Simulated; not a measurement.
# How long does r²SCAN take for InGa3O3?

The system is a crystal of composition InGa3O3. A run at the r²SCAN level (7 atoms, 8×8×8 k mesh) finished in 4.8 min, on 1 thread of an Intel Xeon at 2.5 GHz (Skylake/Cascade Lake). Every run below took under ten minutes.

Starting cell: 7 atoms, space group Cm, edges of 5.011, 5.011 and 5.165 Å, angles of 103.3°, 103.3° and 98.6°, 17.15 Å³ per atom. Relaxation of cell and atoms, computed with an electronic-structure code. Settings: plane waves to 420 eV with PAW; an 8×8×8 k mesh; no spin polarisation. PBE took 7.6 min on 1 thread of an Intel Xeon at 2.5 GHz (Skylake/Cascade Lake). Result: relaxed volume 17.16 Å³/atom, gap 0.10 eV.

Another cell: 7 atoms, space group Cm, edges of 5.010, 5.010 and 5.168 Å, angles of 103.3°, 103.3° and 98.5°, 17.16 Å³ per atom. Single point with forces and stress, computed with an electronic-structure code. Settings: plane waves to 500 eV with PAW; an 8×8×8 k mesh; no spin polarisation. r²SCAN took 4.8 min on 1 thread of an Intel Xeon at 2.5 GHz (Skylake/Cascade Lake). Result: gap 0.35 eV, pressure −4.3 GPa, largest force 0.285 eV/Å.

The r²SCAN run was launched with `dft run input.yaml --threads 1 --pin off --max-ram 2560MiB --backend cpu --events-out ev --progress --plain --runs-dir out`.

Times are wall-clock times, each measured once on a shared host, where other jobs can slow it. The program was a development build of December 2026, and later builds may differ in speed. Gaps are read on the k mesh, which can miss the band edges. Results belong to these settings; their convergence is not shown here.
